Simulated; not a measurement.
# C2H8N2OSi: results and run times by method

C2H8N2OSi (SMILES C=CO[SiH](N)N) has 14 atoms, and is taken here as neutral and with spin multiplicity 1. A run at the CCSD(T)/def2-SVP level (128 basis functions) took 26 s, on 2 threads of an Intel Xeon at 2.7 GHz. Every run below took under a minute.

Neighbour distances include: Si–O 1.69 Å, Si–N 1.71 to 1.72 Å, C–O 1.35 Å, C–C 1.33 Å. Single points, run with an electronic-structure code. Each run used 2 threads of an Intel Xeon at 2.7 GHz.

| Method | Basis | Energy (hartree) | Correlation energy (hartree) | Wall time | Notes |
| --- | --- | --- | --- | --- | --- |
| MP2 | def2-TZVPP (309 functions) | −554.41509 | −1.10675 | 16 s | 10 frozen orbitals |
| CCSD(T) | def2-SVP (128 functions) | −553.84393 | −0.96573 | 26 s | 10 frozen orbitals |

No ratio is drawn from the two times, since the runs differ in settings.

Another geometry was used too. Neighbour distances include: Si–O 1.64 Å, Si–N 1.72 Å, C–O 1.34 Å, C–C 1.32 Å. Single point, computed with an electronic-structure code. Settings: def2-SVP (128 functions); no search from other starts. r²SCAN-D4 took 3.0 s on 2 threads of an Intel Xeon at 2.7 GHz. Result: energy −554.85056 hartree.

The CCSD(T)/def2-SVP run was launched with `dft run input.yaml --threads 2 --pin off --max-ram 4350MiB --events-out events.jsonl --progress --plain --runs-dir runs`.

Each time is the wall time of a single run on a shared host, where other jobs can slow it. The times of the program are those of a development build of December 2026. Unless noted, its times include a search for a lower state from other starts. Results belong to these settings; their convergence is not shown here.
